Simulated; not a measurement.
# Timings for C4H4Ge: HF and r²SCAN

C4H4Ge (SMILES [CH][C][CH+][CH+][GeH-2]) has 9 atoms, and is taken here as neutral and with spin multiplicity 1. A run at the r²SCAN-D4/def2-SVP level (108 basis functions) took 2.0 s, on 2 threads of an Arm Neoverse V2.

Neighbour distances: Ge–C 1.99 Å, C–C 1.20 to 1.41 Å, Ge–H 1.62 Å, C–H 1.05 to 1.09 Å. Single points, computed with an electronic-structure code. Hardware for each run: 2 threads of an Arm Neoverse V2.
- r²SCAN-D4 (def2-SVP, 108 functions; no search from other starts): 2.0 s; energy −2231.21515 hartree, HOMO–LUMO gap 2.20 eV
- HF (STO-3G, 42 functions): 0.20 s; energy −2203.50282 hartree

No ratio is drawn from the two times, since the runs differ in settings.

The r²SCAN-D4/def2-SVP run was launched with `dft run input.yaml --threads 2 --pin off --max-ram 5220MiB --events-out events.jsonl --progress --plain --runs-dir runs`.

Each time is the wall time of a single run on a shared host, where other jobs can slow it. The times of the program are those of a development build of December 2026. Unless noted, its times include a search for a lower state from other starts. The results hold for the settings shown, and need not be converged.
